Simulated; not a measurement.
How long does PBE0 take for Al4Ge?

Al4Ge has 5 atoms, and is taken here as neutral and with spin multiplicity 5, which need not be its ground state. A run at the PBE0-D4/def2-TZVP level (196 basis functions) finished in 12 s, on 4 threads of an Arm Neoverse V2, building on an earlier run. Every run below took under five minutes.

Neighbour distances: Al–Ge 2.52 to 2.57 Å, Al–Al 2.51 to 2.68 Å. Single points, run with an electronic-structure code. Settings: unrestricted; no search from other starts. Each run used 4 threads of an Arm Neoverse V2.

Method     Basis                      Energy (hartree)  Wall time  Notes
PBE-D4     def2-TZVP (196 functions)  −3045.85252       4.6 s      started from an earlier run
revPBE-D4  def2-TZVP (196 functions)  −3046.33990       4.4 s      started from an earlier run
r²SCAN-D4  def2-TZVP (196 functions)  −3046.56763       15 s       started from an earlier run
HF         STO-3G (54 functions)      −3007.50160       0.80 s
PBE0-D4    def2-TZVP (196 functions)  −3045.97376       12 s       started from an earlier run
ωB97M-V    def2-TZVP (196 functions)  −3046.47547       73 s       started from an earlier run

No ratio to PBE-D4/def2-TZVP is drawn for r²SCAN-D4/def2-TZVP, PBE0-D4/def2-TZVP or ωB97M-V/def2-TZVP, because of a start from an earlier run.

The PBE0-D4/def2-TZVP run was launched with:
    dft run in.yaml --threads 4 --pin off --events-out ev --progress --plain --max-ram 4787MiB

Times are wall-clock times, each measured once on a shared host, where other jobs can slow it. The times of the program are those of a development build of December 2026. Results belong to these settings; their convergence is not shown here.
